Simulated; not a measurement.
# C2H7AlSe at 11 levels of theory: results, times and hardware

C2H7AlSe (SMILES [CH3][AlH][Se]C) has 11 atoms, and is taken here as neutral and with spin multiplicity 1. A run at the CCSD(T)/def2-TZVPP level (250 basis functions) finished in 3.1 min, on 4 threads of an Arm Neoverse V1. Every run below took under five minutes.

Neighbour distances include: Al–Se 2.31 Å, C–Se 1.96 Å, Al–C 1.95 Å, Al–H 1.58 Å. Single points, computed with an electronic-structure code. Each one ran with 4 threads of an Arm Neoverse V1.

| Method | Basis | Energy (hartree) | Correlation energy (hartree) | HOMO–LUMO gap (eV) | Dipole (D) | Wall time | Notes |
| --- | --- | --- | --- | --- | --- | --- | --- |
| LDA | def2-TZVPP (250 functions) | −2719.22780 | – | 3.88 | – | 2.6 s |  |
| revPBE-D4 | def2-TZVPP (250 functions) | −2724.23163 | – | 4.04 | – | 3.1 s |  |
| B97M-V | def2-TZVPP (250 functions) | −2723.99560 | – | 4.45 | – | 12 s |  |
| r²SCAN-D4 | def2-TZVPP (250 functions) | −2724.39881 | – | 4.52 | 2.17 | 6.5 s | also forces |
| HSE06-D4 | def2-TZVPP (250 functions) | −2723.98435 | – | 5.02 | – | 4.2 s |  |
| LC-ωPBE | def2-TZVPP (250 functions) | −2724.02621 | – | 10.33 | – | 3.0 s |  |
| PBE0-D4 | def2-TZVPP (250 functions) | −2723.99315 | – | 5.78 | – | 4.7 s |  |
| PBE-QIDH | def2-TZVPP (250 functions) | −2723.57167 | – | – | – | 6.5 s | 16 frozen orbitals |
| MP2 | def2-QZVPP (483 functions) | −2722.75600 | −1.04352 | – | – | 38 s | 16 frozen orbitals |
| RPA@PBE | def2-TZVPP (250 functions) | −2722.79358 | −1.18987 | – | – | 6.0 s | 16 frozen orbitals |
| CCSD(T) | def2-TZVPP (250 functions) | −2722.43721 | −0.78285 | – | – | 3.1 min | 16 frozen orbitals |

At the same numerical settings on the same kind of machine, PBE-QIDH/def2-TZVPP took about 2.5 times as long as LDA/def2-TZVPP, RPA@PBE/def2-TZVPP about 2.3 times and CCSD(T)/def2-TZVPP about 72 times. No ratio to LDA/def2-TZVPP is drawn for r²SCAN-D4/def2-TZVPP or MP2/def2-QZVPP, since the runs differ in settings.

The CCSD(T)/def2-TZVPP run was launched with `dft run in.yaml --threads 4 --pin off --events-out ev --progress --plain --max-ram 10444MiB`.

Each time is the wall time of a single run on a host shared with other jobs, which makes it rough. The program was a development build of December 2026, and later builds may differ in speed. Unless noted, its times include a search for a lower state from other starts. The results hold for the settings shown, and need not be converged.
